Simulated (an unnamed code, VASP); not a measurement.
# Ga7Al9N16 at 3 levels of theory: results, times and hardware

The system is an interface cell of composition Ga7Al9N16. A run at the HSE06 level (32 atoms, 4×4×1 k mesh) needed 26 s in the unnamed code, on one NVIDIA H100 GPU and 4 threads of an AMD EPYC 7R13 (Zen 3).

Cell: 32 atoms, edges of 3.096, 3.096 and 35.870 Å, angles of 90°. Single points with forces, populations and analysis of states, computed with the unnamed code. Settings: a 4×4×1 k mesh; no spin polarisation. Each run used one NVIDIA H100 GPU and 4 threads of an AMD EPYC 7R13 (Zen 3).
- r²SCAN (plane waves to 500 eV with PAW): 2.7 s; gap 2.65 eV, largest force 0.104 eV/Å
- HSE06 (plane waves to 420 eV with PAW; also fields on a grid): 26 s; gap 3.51 eV, largest force 0.079 eV/Å

No cost ratio is given, since the runs differ in settings.

The cell is the same as above. Single point with forces, stress and fields on a grid, computed with VASP 6.6.1. Settings: plane waves to 520 eV with PAW (Al, Ga_d, N); a 6×6×1 k mesh; no spin polarisation. PBEsol result: gap 2.19 eV, largest force 0.011 eV/Å.

The HSE06 run was launched with `dft run in.yaml --threads 4 --pin off --max-ram 42750MiB --runs-dir r --events-out ev --progress --plain --backend cuda --devices 0, --max-vram 37GiB`.

Times are wall-clock times, each measured once on a host shared with other jobs, which makes it rough. Other jobs may have used the GPU too. The times of the unnamed code are those of a development build of December 2026. Gaps lie between the cell's highest filled and lowest empty level on the k mesh. The results hold for the settings shown, and need not be converged.
